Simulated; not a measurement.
# Zn2O2: results and run times by method

Zn2O2 has 4 atoms, and is taken here with a charge of +1 and with spin multiplicity 2. A run at the PBE0-D4/def2-TZVP level (158 basis functions) needed 12 s, on 4 threads of an Arm Neoverse V1, building on an earlier run. Every run below took under a minute.

Neighbour distances: Zn–Zn 2.29 Å, Zn–O 1.88 Å. Single points, computed with an electronic-structure code. Settings: def2-TZVP (158 functions); unrestricted; no search from other starts; started from an earlier run. Each run used 4 threads of an Arm Neoverse V1.
- PBE-D4: 9.5 s; energy −3708.24551 hartree
- r²SCAN-D4: 24 s; energy −3708.82717 hartree
- PBE0-D4: 12 s; energy −3708.26145 hartree

No ratio to PBE-D4 is drawn for r²SCAN-D4 or PBE0-D4, because of a start from an earlier run.

The PBE0-D4 run was launched with `dft run in.yaml --threads 4 --pin off --events-out ev --progress --plain --max-ram 3916MiB`.

Each time is the wall time of a single run on a host shared with other jobs, which makes it rough. The times of the program are those of a development build of December 2026. Results belong to these settings; their convergence is not shown here.
